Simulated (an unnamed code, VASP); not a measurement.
# How long does HSE06 take for BeZnO2?

The system is a periodic cell of composition BeZnO2. A run at the HSE06 level (4 atoms, 4×4×4 k mesh) needed 33 min in VASP, with 1 MPI rank on an Intel Xeon Platinum 8559C (Emerald Rapids).

Cell: 4 atoms, edges of 5.224, 5.250 and 5.237 Å, angles of 33.2°, 31.8° and 32.5°, 9.21 Å³ per atom. Single points with forces, stress and bands on a path, run with the unnamed code. Settings: a 10×10×10 k mesh; no spin polarisation. Hardware for each run: 4 threads of an Arm Neoverse V1.

| Method | Basis | Gap (eV) | Pressure (GPa) | Largest force (eV/Å) |
| --- | --- | --- | --- | --- |
| PBE | PAW, 420 eV | 2.19 | 6.2 | 0.235 |
| r²SCAN | PAW, 500 eV | 2.70 | 0.5 | 0.003 |

Another cell: 4 atoms, space group R3m, edges of 5.237 Å, angles of 32.5°, 9.21 Å³ per atom. Single point with forces and stress, run with VASP 6.6.1. Settings: plane waves to 520 eV with PAW (Be, O, Zn); a 4×4×4 k mesh; no spin polarisation. HSE06 took 33 min with 1 MPI rank on an Intel Xeon Platinum 8559C (Emerald Rapids). Result: gap 3.98 eV, pressure 1.7 GPa, largest force 0.112 eV/Å.

The time of HSE06 includes a first step with PBE, which took 13 s.

Each step of the HSE06 run was launched with `mpirun -np 1 vasp_std > vasp.out`.

Each time is the wall time of a single run on a shared host, where other jobs can slow it. Gaps are read on the k mesh, which can miss the band edges. The results hold for the settings shown, and need not be converged.
